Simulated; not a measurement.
# SnSi47C48 at 3 levels of theory: results, times and hardware

The system is a supercell of composition SnSi47C48 with a charge of −1 per cell. A run at the HSE06 level (96 atoms, 1×1×1 shifted k mesh) took 8.4 min, on 8 threads of an Intel Xeon Platinum 8488C (Sapphire Rapids), building on an earlier run. Every run below took under ten minutes.

Cell: 96 atoms, edges of 10.718, 10.718 and 10.129 Å, angles of 90°, 90° and 120°, 10.50 Å³ per atom. Single points with forces, computed with an electronic-structure code. Settings: spin-polarised; total moment held. Each run used 8 threads of an Intel Xeon Platinum 8488C (Sapphire Rapids).

| Method | Basis | k mesh | Gap (eV) | Largest force (eV/Å) | Net moment (μB) | Wall time | Notes |
| --- | --- | --- | --- | --- | --- | --- | --- |
| PBE | PAW (an earlier set), 420 eV | 2×2×2 shifted | none | 0.152 | 1.00 | 79 s | started from an earlier run; also populations, field gradients and analysis of states |
| r²SCAN | PAW (an earlier set), 500 eV | 1×1×1 shifted | 0.08 | 0.089 | 1.00 | 50 s |  |
| HSE06 | PAW (an earlier set), 420 eV | 1×1×1 shifted | – | 0.161 | – | 8.4 min | started from an earlier run; also populations, field gradients and analysis of states |

No ratio to PBE is drawn for r²SCAN or HSE06, since the runs differ in settings. At one k point in this cell, the results of HSE06 may be off.

The HSE06 run was launched with `dft run input.yaml --threads 8 --pin off --max-ram 19783MiB --backend cpu --events-out ev --progress --plain --runs-dir out`.

Times are wall-clock times, each measured once on a host shared with other jobs, which makes it rough. The times of the program are those of a development build of December 2026. With spin, its times can include a search for a lower state. Gaps lie between the cell's highest filled and lowest empty level on the k mesh. The results hold for the settings shown, and need not be converged.
